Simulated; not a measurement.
# Timings for CH3AlMgO: HF and r²SCAN

CH3AlMgO (SMILES [CH2-][Al+][O][MgH]) has 7 atoms, and is taken here as neutral and with spin multiplicity 1. A run at the r²SCAN-D4/def2-SVP level (79 basis functions) finished in 2.2 s, on 1 thread of an Arm Neoverse V1. Every run below took under ten seconds.

Neighbour distances include: Al–O 1.65 Å, Mg–O 1.79 Å, Al–C 1.90 Å, Mg–H 1.58 Å. Single points, run with an electronic-structure code. Each one ran with 1 thread of an Arm Neoverse V1.

| Method | Basis | Energy (hartree) | Wall time | Notes |
| --- | --- | --- | --- | --- |
| r²SCAN-D4 | def2-SVP (79 functions) | −557.27732 | 2.2 s | no search from other starts |
| HF | STO-3G (31 functions) | −549.01576 | 0.18 s |  |

No cost ratio is given, since the runs differ in settings.

The r²SCAN-D4/def2-SVP run was launched with `dft run input.yaml --threads 1 --pin off --max-ram 2610MiB --events-out events.jsonl --progress --plain --runs-dir runs`.

Each time is the wall time of a single run on a shared host, where other jobs can slow it. The times of the program are those of a development build of December 2026. Unless noted, its times include a search for a lower state from other starts. Results belong to these settings; their convergence is not shown here.
